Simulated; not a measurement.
Na3F3 at 3 levels of theory: results, times and hardware

Na3F3 has 6 atoms, and is taken here with a charge of −1 and with spin multiplicity 2. A run at the PBE0-D4/def2-TZVPD level (225 basis functions) finished in 13 s, on 4 threads of an Arm Neoverse V1, building on an earlier run. Every run below took under a minute.

Neighbour distances: Na–Na 3.45 Å, Na–F 2.02 Å. Single points, run with an electronic-structure code. Settings: def2-TZVPD (225 functions); unrestricted; no search from other starts; started from an earlier run. Hardware for each run: 4 threads of an Arm Neoverse V1.

Method     Energy (hartree)  Wall time
PBE-D4     −786.20933        7.0 s
r²SCAN-D4  −786.62357        14 s
PBE0-D4    −786.24170        13 s

No ratio to PBE-D4 is drawn for r²SCAN-D4 or PBE0-D4, because of a start from an earlier run. The highest filled level lies above zero in at least one run, where the extra charge is then held only by the finite basis.

The PBE0-D4 run was launched with:
    dft run in.yaml --threads 4 --pin off --events-out ev --progress --plain --max-ram 3916MiB

Each time is the wall time of a single run on a host shared with other jobs, which makes it rough. The times of the program are those of a development build of December 2026. Results belong to these settings; their convergence is not shown here.
